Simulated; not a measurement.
# Timings for Cu2Zn5: PBE, PBE0 and more

Cu2Zn5 has 7 atoms, and is taken here with a charge of +1 and with spin multiplicity 2. A run at the PBE0-D4/def2-TZVP level (330 basis functions) took 1.9 min, on 4 threads of an Arm Neoverse N1. Every run below took under five minutes.

Neighbour distances: Zn–Zn 2.63 to 2.73 Å, Cu–Zn 2.44 to 3.00 Å, Cu–Cu 2.36 Å. Single points, computed with an electronic-structure code. Settings: def2-TZVP (330 functions); unrestricted; no search from other starts. Each run used 4 threads of an Arm Neoverse N1.
- LDA (started from an earlier run): 20 s; energy −12157.97788 hartree
- PBE-D4 (started from an earlier run): 41 s; energy −12176.12156 hartree
- PBE0-D4: 1.9 min; energy −12176.16728 hartree

No ratio to PBE-D4 is drawn for PBE0-D4, since the runs differ in settings.

The PBE0-D4 run was launched with `dft run in.yaml --threads 4 --pin off --events-out ev --progress --plain --max-ram 8704MiB`.

Times are wall-clock times, each measured once on a host shared with other jobs, which makes it rough. The times of the program are those of a development build of December 2026. The results hold for the settings shown, and need not be converged.
